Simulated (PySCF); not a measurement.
Timings for C5H7La: revPBE and CAM-B3LYP

C5H7La has 13 atoms, and is taken here as neutral and with spin multiplicity 1. A run at the CAM-B3LYP level (137 basis functions) took 18 s in PySCF, on 4 threads of an Arm Neoverse V1, building on an earlier run. Every run below took under a minute.

Neighbour distances: La–C 2.75 to 2.78 Å, C–C 1.41 to 1.42 Å, La–H 2.13 Å, C–H 1.09 Å. Single points with forces, computed with PySCF 2.14.0. Settings: La def2-SVP with ECP46, C def2-SVP, H def2-SVP (137 functions); density fitting; started from an earlier run. Each run used 4 threads of an Arm Neoverse V1.

Method     Energy (hartree)  HOMO–LUMO gap (eV)  Dipole (D)  Wall time
revPBE     −226.14768        2.86                4.98        9.8 s
CAM-B3LYP  −225.99652        6.54                5.51        18 s

No ratio is drawn from the two times, because of a start from an earlier run.

The CAM-B3LYP run was launched with:
    OMP_NUM_THREADS=4 python run.py

Times are wall-clock times, each measured once on a host shared with other jobs, which makes it rough. Results belong to these settings; their convergence is not shown here.
